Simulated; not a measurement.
# How long does r²SCAN take for C5H11ClO?

C5H11ClO (SMILES COC(C)(C)CCl) has 18 atoms, and is taken here as neutral and with spin multiplicity 1. A run at the r²SCAN-D4/def2-SVP level (157 basis functions) took 2.4 s, on 4 threads of an Arm Neoverse V1. Every run below took under ten seconds.

Neighbour distances: C–Cl 1.77 Å, C–O 1.41 to 1.43 Å, C–C 1.53 to 1.54 Å, C–H 1.09 Å. Single points, computed with an electronic-structure code. Each one ran with 4 threads of an Arm Neoverse V1.

| Method | Basis | Energy (hartree) | Wall time | Notes |
| --- | --- | --- | --- | --- |
| r²SCAN-D4 | def2-SVP (157 functions) | −732.03229 | 2.4 s | no search from other starts |
| HF | STO-3G (50 functions) | −721.87080 | 0.24 s |  |

No cost ratio is given, since the runs differ in settings.

The r²SCAN-D4/def2-SVP run was launched with `dft run input.yaml --threads 4 --pin off --max-ram 7830MiB --events-out events.jsonl --progress --plain --runs-dir runs`.

Each time is the wall time of a single run on a host shared with other jobs, which makes it rough. The program was a development build of December 2026, and later builds may differ in speed. Unless noted, its times include a search for a lower state from other starts. Results belong to these settings; their convergence is not shown here.
